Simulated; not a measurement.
# CH5AlMg at 6 levels of theory: results, times and hardware

CH5AlMg has 8 atoms, and is taken here as neutral and with spin multiplicity 1. A run at the CCSD(T)/def2-TZVPP level (175 basis functions) finished in 42 s, on 2 threads of an Arm Neoverse V1.

Neighbour distances include: Mg–Al 2.65 Å, Al–C 2.04 Å, Mg–C 2.03 Å, Al–H 1.60 Å. Single points, run with an electronic-structure code. Settings: def2-TZVPP (175 functions). Hardware for each run: 2 threads of an Arm Neoverse V1.
- PBE-D4: 2.2 s; energy −483.26229 hartree
- r²SCAN-D4: 4.5 s; energy −483.50374 hartree
- B3LYP-D4: 2.4 s; energy −483.64449 hartree
- PBE0-D4: 2.7 s; energy −483.31117 hartree, HOMO–LUMO gap 3.22 eV
- ωB97M-V: 10 s; energy −483.51760 hartree
- CCSD(T) (7 frozen orbitals): 42 s; energy −482.79535 hartree, correlation energy −0.53815 hartree

With matching settings and hardware, r²SCAN-D4 took about 2.1 times as long as PBE-D4, ωB97M-V about 4.6 times and CCSD(T) about 19 times.

The CCSD(T) run was launched with `dft run in.yaml --threads 2 --pin off --events-out ev --progress --plain --max-ram 4352MiB`.

Each time is the wall time of a single run on a shared host, where other jobs can slow it. The times of the program are those of a development build of December 2026. Unless noted, its times include a search for a lower state from other starts. The results hold for the settings shown, and need not be converged.
